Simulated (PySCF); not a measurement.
The cost of calculations on C3H10BBrOSi

C3H10BBrOSi (SMILES C[Si](C)(C)OBBr) has 17 atoms, and is taken here as neutral and with spin multiplicity 1. An NMR calculation at the PBE0/pcSseg-1 level (200 basis functions) finished in 34 s in PySCF, on 1 thread of an Arm Neoverse V2.

Neighbour distances include: B–Br 1.95 Å, Si–O 1.71 Å, Si–C 1.87 Å, B–O 1.32 Å. NMR calculations, computed with PySCF 2.14.0 (with in-house routines). Settings: pcSseg-1 (200 functions); density fitting. Each one ran with 1 thread of an Arm Neoverse V2.

Method    Mean C shielding (ppm)  Mean H shielding (ppm)  HOMO–LUMO gap (eV)  Wall time  Notes
PBE0      184.4                   30.28                   7.81                34 s       continuum solvent, dichloromethane
mPW1PW91  182.8                   30.38                   7.74                31 s

No ratio is drawn from the two times, since the runs differ in settings.

Each time is the wall time of a single run on a shared host, where other jobs can slow it. Results belong to these settings; their convergence is not shown here.
